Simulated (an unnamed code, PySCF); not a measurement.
InNH3Cl3 at 13 levels of theory: results, times and hardware

InNH3Cl3 (SMILES [NH3+][In-]([Cl])([Cl])[Cl]) has 8 atoms, and is taken here as neutral and with spin multiplicity 1. A run at the CCSD(T)/def2-TZVPP level (249 basis functions) finished in 6.9 min in the unnamed code, on 4 threads of an Intel Xeon at 2.5 GHz.

Neighbour distances: In–Cl 2.33 Å, In–N 2.29 Å, N–H 1.02 Å. Single points, computed with the unnamed code. Settings: core potential. Hardware for each run: 4 threads of an Intel Xeon at 2.5 GHz.

Method     Basis                       Energy (hartree)  Correlation energy (hartree)  HOMO–LUMO gap (eV)  Dipole (D)  Wall time  Notes
LDA        def2-TZVPP (249 functions)  −1622.31449       –                             4.56                –           10 s
BLYP-D4    def2-TZVPP (249 functions)  −1627.49480       –                             4.60                –           12 s
B97M-V     def2-TZVPP (249 functions)  −1627.19994       –                             5.42                –           29 s
r²SCAN-D4  def2-TZVPP (249 functions)  −1627.51570       –                             5.35                5.97        23 s       also forces
HSE06-D4   def2-TZVPP (249 functions)  −1627.02292       –                             6.29                –           21 s
LC-ωPBE    def2-TZVPP (249 functions)  −1627.18591       –                             12.19               –           17 s
PBE0-D4    def2-TZVPP (249 functions)  −1627.05060       –                             7.07                –           24 s
PBE-QIDH   def2-TZVPP (249 functions)  −1626.58893       –                             –                   –           30 s       20 frozen orbitals
MP2        def2-QZVPP (439 functions)  −1625.56441       −1.33652                      –                   –           94 s       20 frozen orbitals
RPA@PBE    def2-TZVPP (249 functions)  −1625.79239       −1.67603                      –                   –           19 s       20 frozen orbitals
CCSD(T)    def2-TZVPP (249 functions)  −1625.34695       −1.16122                      –                   –           6.9 min    20 frozen orbitals

At the same numerical settings on the same kind of machine, RPA@PBE/def2-TZVPP took about 0.67 times as long as B97M-V/def2-TZVPP, and CCSD(T)/def2-TZVPP about 14 times. A ratio under one can come from fewer iterations or a quieter host. No ratio to B97M-V/def2-TZVPP is drawn for the other higher levels, because of different settings or possibly different loads on the hosts.

Another geometry was used too. Neighbour distances: In–Cl 2.33 Å, In–N 2.29 Å, N–H 1.01 to 1.02 Å. Single points, computed with PySCF 2.14.0. Settings: density fitting; core potential. Hardware for each run: 2 threads of an Arm Neoverse V2.

Method     Basis                       Energy (hartree)  Correlation energy (hartree)  HOMO–LUMO gap (eV)  Dipole (D)  Notes
PBE-D4     def2-TZVPP (249 functions)  −1626.93258       –                             4.73                5.87
r²SCAN-D4  def2-TZVPP (249 functions)  −1627.51600       –                             5.35                5.98
B3LYP-D4   def2-TZVPP (249 functions)  −1627.68490       –                             6.45                5.92
PBE-QIDH   def2-TZVPP (249 functions)  −1626.58885       –                             –                   –           20 frozen orbitals
MP2        def2-TZVPP (249 functions)  −1625.25553       −1.06995                      –                   –           20 frozen orbitals
CCSD(T)    def2-SVP (109 functions)    −1624.36572       −0.72723                      –                   –           20 frozen orbitals

The CCSD(T)/def2-TZVPP run was launched with:
    dft run in.yaml --threads 4 --pin off --events-out ev --progress --plain --max-ram 10444MiB

Each time is the wall time of a single run on a host shared with other jobs, which makes it rough. The times of the unnamed code are those of a development build of December 2026. Unless noted, its times include a search for a lower state from other starts. The results hold for the settings shown, and need not be converged.
